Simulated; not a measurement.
# The cost of calculations on C6H10O

C6H10O has 17 atoms, and is taken here with a charge of +1 and with spin multiplicity 2. A run at the B2PLYP/def2-TZVPP level needed 41 s, on 4 threads of an Intel Xeon at 2.5 GHz (Skylake/Cascade Lake). Every run below took under a minute.

Neighbour distances: C–O 1.29 Å, C–C 1.41 to 1.53 Å, O–H 0.97 Å, C–H 1.09 to 1.11 Å. Single points, run with an electronic-structure code. Settings: def2-TZVPP; unrestricted. Each run used 4 threads of an Intel Xeon at 2.5 GHz (Skylake/Cascade Lake).

| Method | Energy (hartree) | Wall time | Notes |
| --- | --- | --- | --- |
| LDA | −306.97276 | 12 s |  |
| PBE-D4 | −309.31895 | 14 s |  |
| r²SCAN-D4 | −309.53164 | 24 s |  |
| B3LYP-D4 | −309.73026 | 25 s |  |
| PBE0-D4 | −309.35227 | 23 s |  |
| ωB97M-V | −309.56342 | 50 s |  |
| B2PLYP | −309.43032 | 41 s | 7 frozen orbitals |

No ratio to PBE-D4 is drawn for the higher levels, because of searches for a lower state.

The B2PLYP run was launched with `dft run input.yaml --threads 4 --pin off --max-ram 10240MiB --backend cpu --events-out ev --progress --plain --runs-dir out`.

Each time is the wall time of a single run on a shared host, where other jobs can slow it. The times of the program are those of a development build of December 2026. Unless noted, its times include a search for a lower state from other starts. Results belong to these settings; their convergence is not shown here.
